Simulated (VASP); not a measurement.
# How long does r²SCAN take for Si24C23Sb?

The system is a supercell of composition Si24C23Sb with a charge of −1 per cell. A run at the r²SCAN level (48 atoms, 4×3×2 k mesh) took 83 min in VASP, with 1 MPI rank on an AMD EPYC (Zen 5).

Cell: 48 atoms, edges of 6.152, 9.228 and 10.096 Å, angles of 90°, 90° and 120°, 10.34 Å³ per atom. Single points with forces and stress, computed with VASP 6.6.1. Settings: a 4×3×2 k mesh; no spin polarisation.
- PBE (plane waves to 520 eV with PAW (C, Sb, Si)): 26 min with 1 MPI rank on an Intel Xeon; largest force 0.130 eV/Å
- r²SCAN (plane waves to 580 eV with PAW (C, Sb, Si); also field gradients): 83 min with 1 MPI rank on an AMD EPYC (Zen 5); largest force 0.267 eV/Å

No ratio is drawn from the two times, since the runs differ in hardware and settings. The time of r²SCAN includes a first step with PBE, which took 24 min.

Each step of the r²SCAN run was launched with `mpirun -np 1 vasp_std > vasp.out`.

Each time is the wall time of a single run on a shared host, where other jobs can slow it. Results belong to these settings; their convergence is not shown here.
